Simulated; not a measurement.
# The cost of calculations on Si2H3O2Cl

Si2H3O2Cl (SMILES [O][SiH+]O[SiH2]Cl) has 8 atoms, and is taken here with a charge of +1 and with spin multiplicity 2. A run at the r²SCAN-D4/def2-SVP level (97 basis functions) needed 2.4 s, on 2 threads of an Intel Xeon Platinum 8375C (Ice Lake). Every run below took under ten seconds.

Neighbour distances: Si–Cl 1.97 Å, Si–O 1.50 to 1.66 Å, Si–H 1.43 to 1.49 Å. Single points, run with an electronic-structure code. Settings: unrestricted. Each run used 2 threads of an Intel Xeon Platinum 8375C (Ice Lake).

| Method | Basis | Energy (hartree) | Wall time | Notes |
| --- | --- | --- | --- | --- |
| r²SCAN-D4 | def2-SVP (97 functions) | −1190.58383 | 2.4 s | no search from other starts |
| HF | STO-3G (40 functions) | −1175.04756 | 1.2 s |  |

No ratio is drawn from the two times, since the runs differ in settings.

The r²SCAN-D4/def2-SVP run was launched with `dft run input.yaml --threads 2 --pin off --max-ram 4350MiB --events-out events.jsonl --progress --plain --runs-dir runs`.

Each time is the wall time of a single run on a host shared with other jobs, which makes it rough. The program was a development build of December 2026, and later builds may differ in speed. Unless noted, its times include a search for a lower state from other starts. The results hold for the settings shown, and need not be converged.
